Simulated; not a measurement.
Timings for Li8Nb8O24F: PBE, HSE06 and more

The system is a supercell of composition Li8Nb8O24F with a charge of +1 per cell. A run at the HSE06 level (41 atoms, 1×1×1 shifted k mesh) took 20 s, on 8 threads of an Intel Xeon Platinum 8488C (Sapphire Rapids), building on an earlier run. Every run below took under a minute.

Cell: 41 atoms, edges of 5.550, 11.101 and 11.101 Å, angles of 55.7°, 10.63 Å³ per atom. Single points with forces, run with an electronic-structure code. Settings: a 1×1×1 shifted k mesh; no spin polarisation. Each run used 8 threads of an Intel Xeon Platinum 8488C (Sapphire Rapids).

Method  Basis                         Gap (eV)  Largest force (eV/Å)  Wall time  Notes
PBE     PAW (an earlier set), 550 eV  2.97      0.022                 3.5 s
r²SCAN  PAW (an earlier set), 500 eV  3.37      0.283                 4.2 s
HSE06   PAW (an earlier set), 420 eV  4.57      0.991                 20 s       started from an earlier run; also populations and analysis of states

No ratio to PBE is drawn for r²SCAN or HSE06, since the runs differ in settings.

The HSE06 run was launched with:
    dft run input.yaml --threads 8 --pin off --max-ram 18841MiB --backend cpu --events-out ev --progress --plain --runs-dir out

Each time is the wall time of a single run on a host shared with other jobs, which makes it rough. The program was a development build of December 2026, and later builds may differ in speed. Gaps lie between the cell's highest filled and lowest empty level on the k mesh. The 1×1×1 mesh is coarse, and a denser one would cost more. The results hold for the settings shown, and need not be converged.
